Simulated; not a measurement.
# Timings for SnHBr3: PBE, PBE0 and more

SnHBr3 has 5 atoms, and is taken here with a charge of −1 and with spin multiplicity 2. A run at the PBE0-D4/def2-TZVPD level (236 basis functions) took 14 s, on 4 threads of an Arm Neoverse V2, building on an earlier run.

Neighbour distances: Sn–Br 2.47 Å, Sn–H 1.70 Å. Single points, run with an electronic-structure code. Settings: def2-TZVPD (236 functions); unrestricted; no search from other starts; core potential; started from an earlier run. Hardware for each run: 4 threads of an Arm Neoverse V2.
- PBE-D4: 6.5 s; energy −7936.40335 hartree
- r²SCAN-D4: 16 s; energy −7937.59872 hartree
- PBE0-D4: 14 s; energy −7936.67808 hartree

No ratio to PBE-D4 is drawn for r²SCAN-D4 or PBE0-D4, because of a start from an earlier run. The highest filled level lies above zero in at least one run, where the extra charge is then held only by the finite basis.

The PBE0-D4 run was launched with `dft run in.yaml --threads 4 --pin off --events-out ev --progress --plain --max-ram 3916MiB`.

Times are wall-clock times, each measured once on a host shared with other jobs, which makes it rough. The times of the program are those of a development build of December 2026. The results hold for the settings shown, and need not be converged.
